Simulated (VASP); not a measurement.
# Ni: results and run times by method

The system is a periodic cell of composition Ni. A run at the r²SCAN level (2 atoms, 8×8×6 k mesh) finished in 3.7 min in VASP, with 1 MPI rank on an AMD EPYC (Zen 5).

Cell: 2 atoms, edges of 2.489, 2.489 and 3.520 Å, angles of 90°, 10.90 Å³ per atom. Single points with forces, stress and populations, computed with VASP 6.6.1. Settings: an 8×8×6 k mesh; spin-polarised.
- PBE (plane waves to 600 eV with PAW (Ni); also fields on a grid): 3.3 min with 1 MPI rank on an Intel Xeon Platinum 8481C (Sapphire Rapids); no gap, pressure −0.7 GPa, largest force 0.200 eV/Å
- r²SCAN (plane waves to 660 eV with PAW (Ni)): 3.7 min with 1 MPI rank on an AMD EPYC (Zen 5); no gap, pressure −8.6 GPa, largest force 0.190 eV/Å

No ratio is drawn from the two times, since the runs differ in hardware and settings. The time of r²SCAN includes a first step with PBE, which took 57 s.

Each step of the r²SCAN run was launched with `mpirun -np 1 vasp_std > vasp.out`.

Each time is the wall time of a single run on a shared host, where other jobs can slow it. Results belong to these settings; their convergence is not shown here.
